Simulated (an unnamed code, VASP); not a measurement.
# How long does HSEsol take for Y?

The system is a crystal of composition Y. A run at the HSEsol level (1 atom, 5×5×5 k mesh) took 88 s in VASP, with 1 MPI rank on an Intel Xeon 6975P-C (Granite Rapids).

Cell: 1 atom, space group Fm-3m, edges of 3.609 Å, angles of 60°, 33.24 Å³ per atom. Single points, run with VASP 6.6.1. Settings: no spin polarisation.

| Method | Basis | k mesh | Gap (eV) | Pressure (GPa) | Wall time | Hardware | Notes |
| --- | --- | --- | --- | --- | --- | --- | --- |
| PBE | PAW (Y_sv), 520 eV | 4×4×4 | none | −0.6 | 11 s | 1 MPI rank, Intel Xeon Platinum 8259CL (Cascade Lake) |  |
| PBEsol | PAW (Y_sv), 520 eV | 5×5×5 | none | −2.2 | 7.7 s | 1 MPI rank, Intel Xeon Platinum 8488C (Sapphire Rapids) |  |
| r²SCAN | PAW (Y_sv), 520 eV | 5×5×5 | none | 1.0 | 24 s | 1 MPI rank, Intel Xeon Platinum 8488C (Sapphire Rapids) |  |
| HSEsol | PAW (Y_sv), 500 eV | 5×5×5 | none | −0.2 | 88 s | 1 MPI rank, Intel Xeon 6975P-C (Granite Rapids) | PRECFOCK = Fast |

On like hardware and at like settings, r²SCAN took about 3.1 times as long as PBEsol. No ratio to PBEsol is drawn for HSEsol, since the runs differ in hardware and settings. The times of r²SCAN and HSEsol include a first step with PBE, which took 7.4 s and 6.1 s.

Starting cell: 1 atom, space group Fm-3m, edges of 3.514 Å, angles of 60°, 30.69 Å³ per atom. Relaxations of cell and atoms, computed with the unnamed code. Settings: a 14×14×14 k mesh; no spin polarisation.

| Method | Basis | Relaxed volume (Å³/atom) | Gap (eV) | Notes |
| --- | --- | --- | --- | --- |
| PBE | PAW, 420 eV | 32.45 | none |  |
| r²SCAN | PAW, 500 eV | 33.18 | none | also fields on a grid |

Each step of the HSEsol run was launched with `mpirun -np 1 vasp_std > vasp.out`.

Times are wall-clock times, each measured once on a host shared with other jobs, which makes it rough. The 4×4×4 mesh is coarse, and a denser one would cost more. Results belong to these settings; their convergence is not shown here.
